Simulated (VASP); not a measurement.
# What PBE and r²SCAN cost for MgV2O6

The system is a crystal of composition MgV2O6. A run at the r²SCAN level (18 atoms, 4×4×3 k mesh) took 32 min in VASP, with 1 MPI rank on an AMD EPYC 7R13 (Zen 3).

Cell: 18 atoms, space group P2_1, edges of 5.217, 4.873 and 7.976 Å, angles of 90°, 90.1° and 90°, 11.26 Å³ per atom. Single points with forces, stress and field gradients, computed with VASP 6.6.1. Settings: plane waves to 520 eV with PAW (Mg, O, V_sv); a 4×4×3 k mesh; no spin polarisation.

| Method | Gap (eV) | Pressure (GPa) | Largest force (eV/Å) | Wall time | Hardware | Notes |
| --- | --- | --- | --- | --- | --- | --- |
| PBE+U | 1.81 | −0.5 | 0.317 | 11 min | 1 MPI rank, Intel Xeon Platinum 8488C (Sapphire Rapids) | U = 4 eV on V |
| r²SCAN | 1.80 | −9.2 | 1.249 | 32 min | 1 MPI rank, AMD EPYC 7R13 (Zen 3) |  |

No ratio is drawn from the two times, since the runs differ in hardware and settings. The time of r²SCAN includes a first step with PBE, which took 8.8 min. A busy host probably lengthened the run of r²SCAN.

Each step of the r²SCAN run was launched with `mpirun -np 1 vasp_std > vasp.out`.

Times are wall-clock times, each measured once on a host shared with other jobs, which makes it rough. Gaps are read on the k mesh, which can miss the band edges. The results hold for the settings shown, and need not be converged.
